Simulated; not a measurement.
# BSiN2H4 at 2 levels of theory: results, times and hardware

BSiN2H4 has 8 atoms, and is taken here with a charge of +1 and with spin multiplicity 1. A run at the r²SCAN-D4/def2-SVP level (80 basis functions) took 0.42 s, on 2 threads of an AMD EPYC 9R45 (Zen 5). Every run below took under ten seconds.

Neighbour distances include: Si–N 1.71 Å, B–Si 2.26 Å, B–N 1.47 Å, Si–H 1.44 Å. Single points, computed with an electronic-structure code. Each one ran with 2 threads of an AMD EPYC 9R45 (Zen 5).

| Method | Basis | Energy (hartree) | HOMO–LUMO gap (eV) | Wall time | Notes |
| --- | --- | --- | --- | --- | --- |
| r²SCAN-D4 | def2-SVP (80 functions) | −425.73832 | 3.42 | 0.42 s | no search from other starts |
| HF | STO-3G (28 functions) | −419.67721 | – | 0.06 s |  |

No ratio is drawn from the two times, since the runs differ in settings.

The r²SCAN-D4/def2-SVP run was launched with `dft run input.yaml --threads 2 --pin off --max-ram 4350MiB --events-out events.jsonl --progress --plain --runs-dir runs`.

Each time is the wall time of a single run on a host shared with other jobs, which makes it rough. The times of the program are those of a development build of December 2026. Unless noted, its times include a search for a lower state from other starts. The results hold for the settings shown, and need not be converged.
